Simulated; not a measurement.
# How long does r²SCAN take for Ti2O3?

The system is a crystal of composition Ti2O3. A relaxation of cell and atoms at the r²SCAN level (20 atoms, 6×12×6 k mesh) took 2.0 min, on 8 threads of an Intel Xeon 6975P-C (Granite Rapids).

Starting cell: 20 atoms, space group Pnma, edges of 7.829, 2.838 and 8.145 Å, angles of 90°, 9.05 Å³ per atom. Relaxations of cell and atoms, run with an electronic-structure code. Settings: a 6×12×6 k mesh; no spin polarisation.

| Method | Basis | Relaxed volume (Å³/atom) | Gap (eV) | Wall time | Hardware | Notes |
| --- | --- | --- | --- | --- | --- | --- |
| PBE | PAW (an earlier set), 420 eV | 9.18 | 0.18 | 2.7 min | 8 threads, Intel Xeon Platinum 8259CL (Cascade Lake) |  |
| PBEsol | PAW (an earlier set), 420 eV | 8.84 | 0.15 | 2.7 min | 8 threads, Intel Xeon Platinum 8259CL (Cascade Lake) |  |
| r²SCAN | PAW (an earlier set), 500 eV | 9.00 | 0.34 | 2.0 min | 8 threads, Intel Xeon 6975P-C (Granite Rapids) | also fields on a grid |

No ratio to PBE is drawn for r²SCAN, since the runs differ in hardware and settings.

The r²SCAN run was launched with `dft run input.yaml --threads 8 --pin off --max-ram 22528MiB --backend cpu --events-out ev --progress --plain --runs-dir out`.

Times are wall-clock times, each measured once on a shared host, where other jobs can slow it. The program was a development build of December 2026, and later builds may differ in speed. Gaps are read on the k mesh, which can miss the band edges. Results belong to these settings; their convergence is not shown here.
